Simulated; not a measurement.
# Timings for W31HS64: PBE, HSE06 and more

The system is a supercell of composition W31HS64 with a charge of −3 per cell. A run at the HSE06 level (96 atoms, 1×1×1 shifted k mesh) finished in 56 s, on one NVIDIA H100 GPU and 4 threads of an AMD EPYC 7R13 (Zen 3), building on an earlier run. Every run below took under a minute.

Cell: 96 atoms, edges of 12.508, 12.508 and 12.165 Å, angles of 90°, 90° and 120°, 17.17 Å³ per atom. Single points with forces, run with an electronic-structure code. Settings: no spin polarisation. Each run used one NVIDIA H100 GPU and 4 threads of an AMD EPYC 7R13 (Zen 3).

| Method | Basis | k mesh | Gap (eV) | Largest force (eV/Å) | Wall time | Notes |
| --- | --- | --- | --- | --- | --- | --- |
| PBE | PAW (an earlier set), 420 eV | 2×2×2 shifted | 0.18 | 0.117 | 23 s | started from an earlier run; also populations and analysis of states |
| r²SCAN | PAW (an earlier set), 500 eV | 1×1×1 shifted | 0.22 | 0.308 | 7.3 s |  |
| HSE06 | PAW (an earlier set), 420 eV | 1×1×1 shifted | 0.47 | 0.562 | 56 s | started from an earlier run; also populations and analysis of states |

No ratio to PBE is drawn for r²SCAN or HSE06, since the runs differ in settings.

Times are wall-clock times, each measured once on a shared host, where other jobs can slow it. Other jobs may have used the GPU too. The program was a development build of December 2026, and later builds may differ in speed. Gaps lie between the cell's highest filled and lowest empty level on the k mesh. Results belong to these settings; their convergence is not shown here.
